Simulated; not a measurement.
How long does r²SCAN take for BSiHIF?

BSiHIF (SMILES F[SiH]=BI) has 5 atoms, and is taken here as neutral and with spin multiplicity 1. A run at the r²SCAN-D4/def2-SVP level (77 basis functions) needed 2.2 s, on 1 thread of an Arm Neoverse V2. Every run below took under ten seconds.

Neighbour distances: B–I 2.08 Å, Si–F 1.63 Å, B–Si 1.83 Å, Si–H 1.45 Å. Single points, computed with an electronic-structure code. Each run used 1 thread of an Arm Neoverse V2.

Method     Basis                    Energy (hartree)  Wall time  Notes
r²SCAN-D4  def2-SVP (77 functions)  −712.28681        2.2 s      no search from other starts; core potential
HF         STO-3G (47 functions)    −7259.16856       0.52 s

No ratio is drawn from the two times, since the runs differ in settings.

The r²SCAN-D4/def2-SVP run was launched with:
    dft run input.yaml --threads 1 --pin off --max-ram 2610MiB --events-out events.jsonl --progress --plain --runs-dir runs

Each time is the wall time of a single run on a host shared with other jobs, which makes it rough. The program was a development build of December 2026, and later builds may differ in speed. Unless noted, its times include a search for a lower state from other starts. The results hold for the settings shown, and need not be converged.
